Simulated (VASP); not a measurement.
# What PBEsol and r²SCAN cost for MgO

The system is a periodic cell of composition MgO. A run at the r²SCAN level (24 atoms, 4×4×2 k mesh) took 61 min in VASP, with 1 MPI rank on a virtual AMD Turin.

Cell: 24 atoms, space group P1, edges of 5.950, 5.950 and 8.925 Å, angles of 60°, 9.31 Å³ per atom. Single point with forces and stress, run with VASP 6.6.1. Settings: plane waves to 520 eV with PAW (Mg, O); a 4×4×2 k mesh; no spin polarisation. r²SCAN took 61 min with 1 MPI rank on a virtual AMD Turin. Result: gap 5.49 eV, pressure −0.7 GPa, largest force 1.211 eV/Å.

The forces show that the atoms are well away from equilibrium. The time of r²SCAN includes a first step with PBE, which took 15 min. A busy host probably lengthened the run of r²SCAN.

Another cell: 24 atoms, space group P1, edges of 5.946, 5.946 and 8.919 Å, angles of 60°, 9.29 Å³ per atom. Single point with forces and stress, run with VASP 6.6.1. Settings: plane waves to 520 eV with PAW (Mg, O); a 4×4×2 k mesh; no spin polarisation. PBEsol took 5.8 min with 1 MPI rank on an Intel Xeon 6975P-C (Granite Rapids). Result: gap 4.21 eV, pressure 4.5 GPa, largest force 2.316 eV/Å.

The forces show that the atoms are well away from equilibrium.

Each step of the r²SCAN run was launched with `mpirun -np 1 vasp_std > vasp.out`.

Each time is the wall time of a single run on a shared host, where other jobs can slow it. Gaps are read on the k mesh, which can miss the band edges. The results hold for the settings shown, and need not be converged.
